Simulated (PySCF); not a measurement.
C11H10F2: results and run times by method

C11H10F2 (SMILES C=Cc1ccc2c(c1)CC2C(F)F) has 23 atoms, and is taken here as neutral and with spin multiplicity 1. A run at the PBE0/def2-SVP level (232 basis functions) took 28 s in PySCF, on 1 thread of an Intel Xeon Platinum 8375C (Ice Lake). Every run below took under five minutes.

Neighbour distances: C–F 1.35 to 1.36 Å, C–C 1.33 to 1.56 Å, C–H 1.08 to 1.10 Å. NMR calculation, computed with PySCF 2.14.0 (with in-house routines). Settings: 6-31G* (202 functions); density fitting. ωB97X-D took 66 s on 1 thread of an Intel Xeon Platinum 8375C (Ice Lake). Result: mean C shielding 88.2 ppm, mean H shielding 26.85 ppm, HOMO–LUMO gap 8.90 eV.

The geometry is the same as above. Single point, run with PySCF 2.14.0 (with in-house routines). Settings: def2-SVP (232 functions); density fitting. PBE0 took 28 s on 1 thread of an Intel Xeon Platinum 8375C (Ice Lake). Result: energy −623.67686 hartree, HOMO–LUMO gap 5.44 eV, dipole 1.81 D.

Times are wall-clock times, each measured once on a host shared with other jobs, which makes it rough. Results belong to these settings; their convergence is not shown here.
